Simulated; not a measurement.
The cost of calculations on C10H24Cu2N6

C10H24Cu2N6 has 42 atoms, and is taken here as neutral and with spin multiplicity 3, which need not be its ground state. A run at the PBE0-D4/def2-TZVP level (730 basis functions) took 13 s, on one NVIDIA H100 GPU and 2 threads of an AMD EPYC 7R13 (Zen 3).

Neighbour distances: Cu–Cu 2.39 Å, Cu–N 1.88 Å, C–N 1.34 to 1.45 Å, C–H 1.10 to 1.11 Å. Single points, run with an electronic-structure code. Settings: def2-TZVP (730 functions); unrestricted; no search from other starts; density fitting. Hardware for each run: one NVIDIA H100 GPU and 2 threads of an AMD EPYC 7R13 (Zen 3).

Method     Energy (hartree)  Wall time  Notes
PBE-D4     −4003.94430       11 s       started from an earlier run
r²SCAN-D4  −4004.87762       15 s       started from an earlier run
PBE0-D4    −4003.97800       13 s

No ratio to PBE-D4 is drawn for r²SCAN-D4 or PBE0-D4, because of different settings or a start from an earlier run.

The PBE0-D4 run was launched with:
    dft run in.yaml --threads 2 --pin off --events-out ev --progress --plain --max-ram 31744MiB --backend cuda --devices 0, --max-vram 18GiB

Times are wall-clock times, each measured once on a shared host, where other jobs can slow it. Other jobs may have used the GPU too. The times of the program are those of a development build of December 2026. The results hold for the settings shown, and need not be converged.
